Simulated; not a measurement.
What PBE and HSE06 cost for Ga2Si126

The system is a supercell of composition Ga2Si126 with a charge of −1 per cell. A run at the HSE06 level (128 atoms, 1×1×1 shifted k mesh) finished in 2.2 min, on one NVIDIA H100 GPU and 4 threads of an AMD EPYC 7R13 (Zen 3), building on an earlier run.

Cell: 128 atoms, edges of 15.471 Å, angles of 60°, 20.46 Å³ per atom. Single points with forces, run with an electronic-structure code. Settings: spin-polarised; total moment held. Each run used one NVIDIA H100 GPU and 4 threads of an AMD EPYC 7R13 (Zen 3).

Method  Basis                         k mesh         Gap (eV)  Largest force (eV/Å)  Net moment (μB)  Wall time  Notes
PBE     PAW (an earlier set), 420 eV  2×2×2 shifted  0.19      0.079                 1.00             47 s       started from an earlier run; also populations, field gradients and analysis of states
r²SCAN  PAW (an earlier set), 500 eV  2×2×2 shifted  0.44      0.048                 1.00             29 s
HSE06   PAW (an earlier set), 420 eV  1×1×1 shifted  –         0.158                 –                2.2 min    started from an earlier run; also populations, field gradients and analysis of states

No ratio to PBE is drawn for r²SCAN or HSE06, since the runs differ in settings. At one k point in this cell, the results of HSE06 may be off.

Each time is the wall time of a single run on a host shared with other jobs, which makes it rough. Other jobs may have used the GPU too. The times of the program are those of a development build of December 2026. With spin, its times can include a search for a lower state. Gaps lie between the cell's highest filled and lowest empty level on the k mesh. Results belong to these settings; their convergence is not shown here.
